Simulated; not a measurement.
What PBE and PBE0 cost for Mg2H4O2

Mg2H4O2 has 8 atoms, and is taken here as neutral and with spin multiplicity 3, which need not be its ground state. A run at the PBE0-D4/def2-TZVP level (150 basis functions) needed 13 s, on 4 threads of an Intel Xeon Platinum 8375C (Ice Lake).

Neighbour distances: Mg–Mg 2.97 Å, Mg–O 1.97 Å, Mg–H 1.71 Å, O–H 0.97 Å. Single points, run with an electronic-structure code. Settings: def2-TZVP (150 functions); unrestricted; no search from other starts. Each one ran with 4 threads of an Intel Xeon Platinum 8375C (Ice Lake).

Method     Energy (hartree)  Wall time  Notes
PBE-D4     −552.63654        3.4 s      started from an earlier run
r²SCAN-D4  −552.91646        10 s       started from an earlier run
PBE0-D4    −552.65269        13 s

No ratio to PBE-D4 is drawn for r²SCAN-D4 or PBE0-D4, because of different settings or a start from an earlier run.

The PBE0-D4 run was launched with:
    dft run in.yaml --threads 4 --pin off --events-out ev --progress --plain --max-ram 3916MiB

Times are wall-clock times, each measured once on a shared host, where other jobs can slow it. The times of the program are those of a development build of December 2026. Results belong to these settings; their convergence is not shown here.
